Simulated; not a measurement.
# How long does PBE0 take for C4H8CuN2O4?

C4H8CuN2O4 has 19 atoms, and is taken here with a charge of +1 and with spin multiplicity 3, which need not be its ground state. A run at the PBE0-D4/def2-TZVP level (403 basis functions) finished in 2.8 s, on one NVIDIA H100 GPU and 2 threads of an AMD EPYC 7R13 (Zen 3), building on an earlier run.

Neighbour distances include: Cu–O 1.93 Å, Cu–N 2.02 Å, C–O 1.18 to 1.25 Å, C–N 1.48 Å. Single points, computed with an electronic-structure code. Settings: def2-TZVP (403 functions); unrestricted; no search from other starts; density fitting; started from an earlier run. Each one ran with one NVIDIA H100 GPU and 2 threads of an AMD EPYC 7R13 (Zen 3).
- PBE-D4: 4.0 s; energy −2207.36901 hartree
- PBE0-D4: 2.8 s; energy −2207.35573 hartree

No cost ratio is given, because of a start from an earlier run.

The PBE0-D4 run was launched with `dft run in.yaml --threads 2 --pin off --events-out ev --progress --plain --max-ram 22528MiB --backend cuda --devices 0, --max-vram 18GiB`.

Times are wall-clock times, each measured once on a host shared with other jobs, which makes it rough. Other jobs may have used the GPU too. The program was a development build of December 2026, and later builds may differ in speed. The results hold for the settings shown, and need not be converged.
